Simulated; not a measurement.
# LuCo4In: results and run times by method

The system is a crystal of composition LuCo4In. A relaxation of cell and atoms at the r²SCAN level (6 atoms, 10×10×10 k mesh) needed 2.5 min, on 8 threads of an Intel Xeon Platinum 8259CL (Cascade Lake).

Starting cell: 6 atoms, space group F-43m, edges of 4.959 Å, angles of 60°, 14.38 Å³ per atom. Relaxations of cell and atoms, run with an electronic-structure code. Further output: populations. Settings: a 10×10×10 k mesh; spin-polarised.

| Method | Basis | Relaxed volume (Å³/atom) | Gap (eV) | Net moment (μB) | Wall time | Hardware | Notes |
| --- | --- | --- | --- | --- | --- | --- | --- |
| LDA | PAW, 420 eV | 12.98 | none | 2.93 | 3.1 min | 2 threads, Intel Xeon 6975P-C (Granite Rapids) |  |
| PBE | PAW, 420 eV | 14.34 | none | 4.76 | 90 s | 2 threads, Intel Xeon 6975P-C (Granite Rapids) |  |
| r²SCAN | PAW, 500 eV | 14.37 | none | 6.55 | 2.5 min | 8 threads, Intel Xeon Platinum 8259CL (Cascade Lake) | also fields on a grid |

No ratio to PBE is drawn for r²SCAN, since the runs differ in hardware and settings.

The r²SCAN run was launched with `dft run input.yaml --threads 8 --pin off --max-ram 20480MiB --backend cpu --events-out ev --progress --plain --runs-dir out`.

Times are wall-clock times, each measured once on a host shared with other jobs, which makes it rough. The program was a development build of December 2026, and later builds may differ in speed. With spin, its times can include a search for a lower state. Some runs may not have reached the lowest state. The results hold for the settings shown, and need not be converged.
